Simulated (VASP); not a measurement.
# PtHS2: results and run times by method

The system is a slab of composition PtHS2. A run at the r²SCAN-D3(BJ) level (4 atoms, 9×9×1 k mesh) finished in 16 min in VASP, with 1 MPI rank on an AMD EPYC (Zen 3).

Cell: 4 atoms, edges of 3.542, 3.542 and 19.484 Å, angles of 90°, 90° and 120°. Single points with forces, stress, populations and fields on a grid, computed with VASP 6.6.1. Settings: a 9×9×1 k mesh; spin-polarised.
- PBE-D3(BJ) (plane waves to 400 eV with PAW (H, Pt, S)): 3.9 min with 1 MPI rank on an AMD EPYC (Zen 5); gap 1.78 eV, largest force 0.039 eV/Å, net moment 1.00 μB
- r²SCAN-D3(BJ) (plane waves to 440 eV with PAW (H, Pt, S)): 16 min with 1 MPI rank on an AMD EPYC (Zen 3); gap 1.98 eV, largest force 0.079 eV/Å, net moment 1.00 μB

No ratio is drawn from the two times, since the runs differ in hardware and settings. The time of r²SCAN-D3(BJ) includes a first step with PBE, which took 5.2 min.

Each step of the r²SCAN-D3(BJ) run was launched with `mpirun -np 1 vasp_std > vasp.out`.

Times are wall-clock times, each measured once on a shared host, where other jobs can slow it. Gaps lie between the cell's highest filled and lowest empty level on the k mesh. Results belong to these settings; their convergence is not shown here.
